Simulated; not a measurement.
# The cost of calculations on Ga32N32F

The system is a supercell of composition Ga32N32F with a charge of −1 per cell. A run at the HSE06 level (65 atoms, 1×1×1 shifted k mesh) took 16 s, on one NVIDIA GB200 GPU and 8 threads of an Arm Neoverse V2. Every run below took under a minute.

Cell: 65 atoms, edges of 8.996 Å, angles of 90°, 11.20 Å³ per atom. Single point with forces, populations and analysis of states, run with an electronic-structure code. Settings: plane waves to 420 eV with PAW; a 1×1×1 shifted k mesh; no spin polarisation; symmetry off. HSE06 took 16 s on one NVIDIA GB200 GPU and 8 threads of an Arm Neoverse V2. Result: gap 4.35 eV, largest force 0.142 eV/Å.

Starting cell: 65 atoms, edges of 8.996 Å, angles of 90°, 11.20 Å³ per atom. Its atoms' positions may differ from those above. Relaxation of the atoms, run with an electronic-structure code. Further output: populations. Settings: plane waves to 420 eV with PAW; a 1×1×1 shifted k mesh; no spin polarisation; symmetry off. PBEsol took 3.3 s on one NVIDIA GB200 GPU and 8 threads of an Arm Neoverse V2. Result: gap 3.00 eV.

The HSE06 run was launched with `dft run in.yaml --threads 8 --pin off --max-ram 118750MiB --runs-dir r --events-out ev --progress --plain --backend cuda --devices 0, --max-vram 170GiB`.

Times are wall-clock times, each measured once on a host shared with other jobs, which makes it rough. Other jobs may have used the GPU too. The times of the program are those of a development build of December 2026. Gaps lie between the cell's highest filled and lowest empty level on the k mesh. The 1×1×1 mesh is coarse, and a denser one would cost more. The results hold for the settings shown, and need not be converged.
